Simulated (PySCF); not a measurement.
# What PBE0 and B3LYP cost for C3H6BBr

C3H6BBr (SMILES C=C(C)BBr) has 11 atoms, and is taken here as neutral and with spin multiplicity 1. A TDDFT calculation at the B3LYP/def2-SVPD level (169 basis functions) finished in 23 s in PySCF, on 1 thread of an Arm Neoverse V2. Every run below took under a minute.

Neighbour distances include: B–Br 1.87 Å, C–C 1.34 to 1.50 Å, B–C 1.55 Å, C–H 1.08 to 1.09 Å. TDDFT calculation with polarisability and fields on a grid, computed with PySCF 2.14.0 (with in-house routines). Settings: def2-SVPD (169 functions); density fitting. B3LYP (8 singlets and 3 triplets) took 23 s on 1 thread of an Arm Neoverse V2. Result: lowest singlet excitation 4.35 eV, HOMO–LUMO gap 5.49 eV.

The geometry is the same as above. NMR calculation with field gradients and fields on a grid, computed with PySCF 2.14.0 (with in-house routines). Settings: pcSseg-1 (139 functions); density fitting. PBE0 took 16 s on 1 thread of an Arm Neoverse V2. Result: mean C shielding 73.7 ppm, mean H shielding 27.21 ppm, HOMO–LUMO gap 5.93 eV.

Each time is the wall time of a single run on a shared host, where other jobs can slow it. Results belong to these settings; their convergence is not shown here.
